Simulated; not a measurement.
# What PBEsol and revPBE0 cost for ZnAlH2OF

ZnAlH2OF has 6 atoms, and is taken here with a charge of −1 and with spin multiplicity 2. A run at the revPBE0-D3(BJ)-ATM/aug-pcseg-2 level (269 basis functions) took 1.7 min, on 2 threads of an Arm Neoverse V1. Every run below took under five minutes.

Neighbour distances include: Zn–Al 2.44 Å, Zn–F 1.77 Å, Al–O 1.70 Å, Al–H 1.59 Å. Single point with forces, computed with an electronic-structure code. Settings: aug-cc-pVDZ (150 functions); unrestricted. PBEsol-D3(BJ)-ATM took 38 s on 2 threads of an Arm Neoverse V1. Result: energy −2195.28596 hartree.

Another geometry was used too. Neighbour distances include: Zn–Al 2.44 Å, Zn–F 1.78 Å, Al–O 1.67 Å, Al–H 1.57 Å. The geometry need not be a minimum. Single point with forces, computed with an electronic-structure code. Settings: aug-pcseg-2 (269 functions); unrestricted. revPBE0-D3(BJ)-ATM took 1.7 min on 2 threads of an Arm Neoverse V1. Result: energy −2198.06321 hartree.

The revPBE0-D3(BJ)-ATM/aug-pcseg-2 run was launched with `dft run in.yaml --threads 2 --pin off --events-out ev --progress --plain --max-ram 4352MiB`.

Each time is the wall time of a single run on a host shared with other jobs, which makes it rough. The program was a development build of December 2026, and later builds may differ in speed. Unless noted, its times include a search for a lower state from other starts. Results belong to these settings; their convergence is not shown here.
